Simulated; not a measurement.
Timings for C2H7NSi: LDA, CCSD(T) and more

C2H7NSi (SMILES N=CC[SiH3]) has 11 atoms, and is taken here as neutral and with spin multiplicity 1. A run at the CCSD(T)/def2-TZVPP level (233 basis functions) finished in 5.6 min, on 2 threads of an Arm Neoverse V2. Every run below took under ten minutes.

Neighbour distances include: Si–C 1.89 Å, C–N 1.26 Å, C–C 1.49 Å, Si–H 1.49 Å. Single points, run with an electronic-structure code. Each run used 2 threads of an Arm Neoverse V2.

Method     Basis                       Energy (hartree)  Correlation energy (hartree)  HOMO–LUMO gap (eV)  Dipole (D)  Wall time  Notes
LDA        def2-TZVPP (233 functions)  −422.32501        –                             4.53                –           1.4 s
BLYP-D4    def2-TZVPP (233 functions)  −424.65734        –                             4.74                –           2.4 s
B97M-V     def2-TZVPP (233 functions)  −424.62396        –                             5.52                –           11 s
r²SCAN-D4  def2-TZVPP (233 functions)  −424.59747        –                             5.25                2.45        5.5 s      also forces
BHLYP-D4   def2-TZVPP (233 functions)  −424.63023        –                             9.91                –           3.3 s
HSE06-D4   def2-TZVPP (233 functions)  −424.40874        –                             6.51                –           3.3 s
PBE0-D4    def2-TZVPP (233 functions)  −424.42377        –                             7.30                –           3.1 s
PBE-QIDH   def2-TZVPP (233 functions)  −424.31224        –                             –                   –           6.0 s      8 frozen orbitals
MP2        def2-QZVPP (451 functions)  −423.96181        −0.71105                      –                   –           24 s       8 frozen orbitals
RPA@PBE    def2-TZVPP (233 functions)  −424.33045        −1.14266                      –                   –           5.5 s      8 frozen orbitals
CCSD(T)    def2-TZVPP (233 functions)  −423.97645        −0.74107                      –                   –           5.6 min    8 frozen orbitals

At the same numerical settings on the same kind of machine, PBE-QIDH/def2-TZVPP took about 4.1 times as long as LDA/def2-TZVPP, RPA@PBE/def2-TZVPP about 3.8 times and CCSD(T)/def2-TZVPP about 230 times. No ratio to LDA/def2-TZVPP is drawn for r²SCAN-D4/def2-TZVPP or MP2/def2-QZVPP, since the runs differ in settings.

The CCSD(T)/def2-TZVPP run was launched with:
    dft run in.yaml --threads 2 --pin off --events-out ev --progress --plain --max-ram 4352MiB

Each time is the wall time of a single run on a host shared with other jobs, which makes it rough. The program was a development build of December 2026, and later builds may differ in speed. Unless noted, its times include a search for a lower state from other starts. The results hold for the settings shown, and need not be converged.
